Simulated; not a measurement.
# Timings for Si50H54: PBE, PBE0 and more

Si50H54 has 104 atoms, and is taken here as neutral and with spin multiplicity 1. A run at the PBE0-D4/def2-SVP level (1170 basis functions) finished in 31 s, on one NVIDIA H100 GPU and 11 threads of an AMD EPYC 7R13 (Zen 3), building on an earlier run.

Neighbour distances: Si–Si 2.34 to 2.37 Å, Si–H 1.51 Å. Single points, computed with an electronic-structure code. Settings: no search from other starts; density fitting. Each run used one NVIDIA H100 GPU and 11 threads of an AMD EPYC 7R13 (Zen 3).
- PBE-D4 (def2-SVP, 1170 functions; started from an earlier run; also forces): 16 s; energy −14496.33242 hartree, HOMO–LUMO gap 2.97 eV, dipole 0.50 D
- r²SCAN-D4 (def2-SVP, 1170 functions; started from an earlier run): 14 s; energy −14502.37083 hartree, HOMO–LUMO gap 3.27 eV
- HF (STO-3G, 504 functions): 6.0 s; energy −14313.23606 hartree, HOMO–LUMO gap 13.04 eV
- PBE0-D4 (def2-SVP, 1170 functions; started from an earlier run; also forces): 31 s; energy −14497.79741 hartree, HOMO–LUMO gap 4.45 eV, dipole 0.59 D

No ratio to PBE-D4/def2-SVP is drawn for r²SCAN-D4/def2-SVP or PBE0-D4/def2-SVP, because of different settings or a start from an earlier run.

The PBE0-D4/def2-SVP run was launched with `dft run in.yaml --threads 11 --pin off --events-out ev --progress --plain --max-ram 174080MiB --backend cuda --devices 0, --max-vram 75GiB`.

Times are wall-clock times, each measured once on a shared host, where other jobs can slow it. The times of the program are those of a development build of December 2026. Results belong to these settings; their convergence is not shown here.
